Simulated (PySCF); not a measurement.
# How long does B3LYP take for C5H7F?

C5H7F (SMILES C#CC(C)CF) has 13 atoms, and is taken here as neutral and with spin multiplicity 1. An NMR calculation at the B3LYP/pcSseg-1 level (137 basis functions) needed 9.5 s in PySCF, on 1 thread of an Arm Neoverse V1. Every run below took under a minute.

Neighbour distances: C–F 1.37 Å, C–C 1.21 to 1.53 Å, C–H 1.07 to 1.11 Å. NMR calculations, computed with PySCF 2.14.0 (with in-house routines). Settings: pcSseg-1 (137 functions); density fitting. Hardware for each run: 1 thread of an Arm Neoverse V1.
- LDA: 14 s; mean C shielding 118.1 ppm, mean H shielding 28.38 ppm, HOMO–LUMO gap 6.52 eV
- PBE: 16 s; mean C shielding 120.3 ppm, mean H shielding 28.78 ppm, HOMO–LUMO gap 6.60 eV
- B3LYP: 9.5 s; mean C shielding 119.6 ppm, mean H shielding 28.98 ppm, HOMO–LUMO gap 8.42 eV
- LC-ωPBE: 21 s; mean C shielding 127.8 ppm, mean H shielding 28.94 ppm, HOMO–LUMO gap 14.08 eV
- PBE0: 11 s; mean C shielding 124.9 ppm, mean H shielding 28.86 ppm, HOMO–LUMO gap 8.91 eV

At the same numerical settings on the same kind of machine, B3LYP took about 0.59 times as long as PBE. A ratio under one can come from fewer iterations or a quieter host. No ratio to PBE is drawn for LC-ωPBE or PBE0, because of possibly different loads on the hosts.

Each time is the wall time of a single run on a shared host, where other jobs can slow it. The results hold for the settings shown, and need not be converged.
